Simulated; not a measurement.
# How long does CCSD(T) take for C4H8B2O?

C4H8B2O (SMILES C#CBOBCC) has 15 atoms, and is taken here as neutral and with spin multiplicity 1. A run at the CCSD(T)/def2-SVP level (138 basis functions) needed 29 s, on 4 threads of an Arm Neoverse V1.

Neighbour distances include: B–O 1.34 to 1.35 Å, C–C 1.22 to 1.54 Å, B–C 1.53 to 1.57 Å, C–H 1.07 to 1.11 Å. Single points, computed with an electronic-structure code. Each run used 4 threads of an Arm Neoverse V1.

| Method | Basis | Energy (hartree) | Correlation energy (hartree) | Wall time | Notes |
| --- | --- | --- | --- | --- | --- |
| MP2 | def2-TZVPP (329 functions) | −281.57738 | −1.07133 | 9.9 s | 7 frozen orbitals |
| CCSD(T) | def2-SVP (138 functions) | −281.16235 | −0.97080 | 29 s | 7 frozen orbitals |

No cost ratio is given, since the runs differ in settings.

Another geometry was used too. Neighbour distances include: B–O 1.30 Å, C–C 1.20 to 1.53 Å, B–C 1.53 to 1.60 Å, C–H 1.05 to 1.09 Å. Single point, run with an electronic-structure code. Settings: def2-SVP (138 functions); no search from other starts. r²SCAN-D4 took 2.2 s on 4 threads of an Arm Neoverse V1. Result: energy −281.79598 hartree.

The CCSD(T)/def2-SVP run was launched with `dft run input.yaml --threads 4 --pin off --max-ram 7830MiB --events-out events.jsonl --progress --plain --runs-dir runs`.

Each time is the wall time of a single run on a host shared with other jobs, which makes it rough. The program was a development build of December 2026, and later builds may differ in speed. Unless noted, its times include a search for a lower state from other starts. Results belong to these settings; their convergence is not shown here.
